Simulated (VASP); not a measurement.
The cost of calculations on I

The system is a sheet of composition I. A run at the r²SCAN level (1 atom, 18×18×1 k mesh) took 4.6 min in VASP, with 1 MPI rank on an Intel Xeon. Every run below took under five minutes.

Cell: 1 atom, edges of 3.238, 3.238 and 23.800 Å, angles of 90°. Single points with fields on a grid, run with VASP 6.6.1. Settings: an 18×18×1 k mesh; no spin polarisation.

Method  Basis            Gap (eV)  Wall time  Hardware
LDA     PAW (I), 400 eV  none      54 s       1 MPI rank, Intel Xeon Platinum 8481C (Sapphire Rapids)
PBE     PAW (I), 400 eV  none      68 s       1 MPI rank, Intel Xeon
r²SCAN  PAW (I), 440 eV  none      4.6 min    1 MPI rank, Intel Xeon

No ratio to PBE is drawn for r²SCAN, since the runs differ in settings. The time of r²SCAN includes a first step with PBE, which took 83 s.

Each step of the r²SCAN run was launched with:
    mpirun -np 1 vasp_std > vasp.out

Times are wall-clock times, each measured once on a host shared with other jobs, which makes it rough. The results hold for the settings shown, and need not be converged.
